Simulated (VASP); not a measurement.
# RaRh2 at 3 levels of theory: results, times and hardware

The system is a crystal of composition RaRh2. A run at the HSE06 level (3 atoms, 6×6×4 k mesh) finished in 2.6 h in VASP, with 1 MPI rank on an Intel Xeon.

Cell: 3 atoms, space group P6/mmm, edges of 4.299, 4.299 and 5.038 Å, angles of 90°, 90° and 120°, 26.88 Å³ per atom. Single points with forces and stress, run with VASP 6.6.1. Settings: no spin polarisation. Each run used 1 MPI rank on an Intel Xeon.
- PBE (plane waves to 500 eV with PAW (Ra_sv, Rh_pv); 10×10×8 mesh): 89 s; no gap, pressure 0.0 GPa
- r²SCAN (plane waves to 550 eV with PAW (Ra_sv, Rh_pv); 10×10×8 mesh): 5.3 min; no gap, pressure −1.4 GPa
- HSE06 (plane waves to 400 eV with PAW (Ra_sv, Rh_pv); 6×6×4 mesh): 2.6 h; no gap, pressure −2.8 GPa

No ratio to PBE is drawn for r²SCAN or HSE06, since the runs differ in settings. The times of r²SCAN and HSE06 include a first step with PBE, which took 85 s and 24 s.

Each step of the HSE06 run was launched with `mpirun -np 1 vasp_std > vasp.out`.

Each time is the wall time of a single run on a shared host, where other jobs can slow it. The results hold for the settings shown, and need not be converged.
